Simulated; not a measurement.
# BaCuS2: results and run times by method

The system is a crystal of composition BaCuS2. A relaxation of cell and atoms at the r²SCAN level (8 atoms, 8×8×4 k mesh) finished in 6.0 min, on 1 thread of an Arm Neoverse V1. Every run below took under ten minutes.

Starting cell: 8 atoms, space group P4/nmm, edges of 4.488, 4.488 and 9.074 Å, angles of 90°, 22.85 Å³ per atom. Relaxations of cell and atoms, run with an electronic-structure code. Settings: an 8×8×4 k mesh; no spin polarisation. Each run used 1 thread of an Arm Neoverse V1.

| Method | Basis | Relaxed volume (Å³/atom) | Gap (eV) | Wall time |
| --- | --- | --- | --- | --- |
| PBE | PAW, 420 eV | 22.94 | none | 2.7 min |
| r²SCAN | PAW, 500 eV | 22.69 | none | 6.0 min |

No ratio is drawn from the two times, since the runs differ in settings.

The r²SCAN run was launched with `dft run input.yaml --threads 1 --pin off --max-ram 2560MiB --backend cpu --events-out ev --progress --plain --runs-dir out`.

Times are wall-clock times, each measured once on a host shared with other jobs, which makes it rough. The times of the program are those of a development build of December 2026. Results belong to these settings; their convergence is not shown here.
